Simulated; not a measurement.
# Timings for C3H6BO: r²SCAN and PBE0

C3H6BO (SMILES C=C[O+]=BC) has 11 atoms, and is taken here with a charge of +1 and with spin multiplicity 3, which need not be its ground state. A run at the PBE0/def2-TZVPD level (242 basis functions) took 17 s, on 2 threads of an Intel Xeon at 2.5 GHz (Skylake/Cascade Lake).

Neighbour distances include: C–O 1.40 Å, B–O 1.23 Å, C–C 1.32 Å, B–C 1.50 Å. Single point, computed with an electronic-structure code. Settings: def2-TZVPD (242 functions); unrestricted. PBE0 took 17 s on 2 threads of an Intel Xeon at 2.5 GHz (Skylake/Cascade Lake). Result: energy −217.40053 hartree.

Another geometry was used too. Neighbour distances include: C–O 1.37 Å, B–O 1.21 Å, C–C 1.32 Å, B–C 1.51 Å. Single point, run with an electronic-structure code. Settings: def2-SVP (100 functions); unrestricted; no search from other starts. r²SCAN-D4 took 6.6 s on 2 threads of an Intel Xeon at 2.5 GHz (Skylake/Cascade Lake). Result: energy −217.29451 hartree.

The PBE0/def2-TZVPD run was launched with `dft run input.yaml --threads 2 --pin off --max-ram 4350MiB --events-out events.jsonl --progress --plain --runs-dir runs`.

Times are wall-clock times, each measured once on a shared host, where other jobs can slow it. The times of the program are those of a development build of December 2026. Unless noted, its times include a search for a lower state from other starts. The results hold for the settings shown, and need not be converged.
